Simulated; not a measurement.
# C2MgN: results and run times by method

C2MgN (SMILES [C]1=[C]2[Mg][N]12) has 4 atoms, and is taken here as neutral and with spin multiplicity 2. A run at the r²SCAN-D4/def2-SVP level (60 basis functions) finished in 6.6 s, on 1 thread of an AMD EPYC (Zen 3). Every run below took under ten seconds.

Neighbour distances: Mg–N 2.09 Å, Mg–C 2.17 Å, C–N 1.33 to 1.35 Å, C–C 1.43 Å. Single points, run with an electronic-structure code. Settings: unrestricted. Each run used 1 thread of an AMD EPYC (Zen 3).
- r²SCAN-D4 (def2-SVP, 60 functions; no search from other starts): 6.6 s; energy −330.58161 hartree
- HF (STO-3G, 24 functions): 0.73 s; energy −325.44858 hartree

No cost ratio is given, since the runs differ in settings.

The r²SCAN-D4/def2-SVP run was launched with `dft run input.yaml --threads 1 --pin off --max-ram 2610MiB --events-out events.jsonl --progress --plain --runs-dir runs`.

Times are wall-clock times, each measured once on a host shared with other jobs, which makes it rough. The times of the program are those of a development build of December 2026. Unless noted, its times include a search for a lower state from other starts. Results belong to these settings; their convergence is not shown here.
